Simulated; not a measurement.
# Timings for SrHg3: PBE and r²SCAN

The system is a crystal of composition SrHg3. A relaxation of cell and atoms at the r²SCAN level (4 atoms, 10×10×10 k mesh) finished in 76 s, on 1 thread of a virtual AMD Turin (Zen 5). Every run below took under five minutes.

Starting cell: 4 atoms, space group Pm-3m, edges of 4.766 Å, angles of 90°, 27.06 Å³ per atom. Relaxations of cell and atoms, computed with an electronic-structure code. Settings: a 10×10×10 k mesh; no spin polarisation.

| Method | Basis | Relaxed volume (Å³/atom) | Gap (eV) | Wall time | Hardware | Notes |
| --- | --- | --- | --- | --- | --- | --- |
| PBE | PAW, 420 eV | 28.96 | none | 80 s | 1 thread, Intel Xeon Platinum 8259CL (Cascade Lake) | also fields on a grid |
| r²SCAN | PAW, 500 eV | 27.82 | none | 76 s | 1 thread, virtual AMD Turin (Zen 5) |  |

No ratio is drawn from the two times, since the runs differ in hardware and settings.

The r²SCAN run was launched with `dft run input.yaml --threads 1 --pin off --max-ram 3072MiB --backend cpu --events-out ev --progress --plain --runs-dir out`.

Times are wall-clock times, each measured once on a host shared with other jobs, which makes it rough. The program was a development build of December 2026, and later builds may differ in speed. Results belong to these settings; their convergence is not shown here.
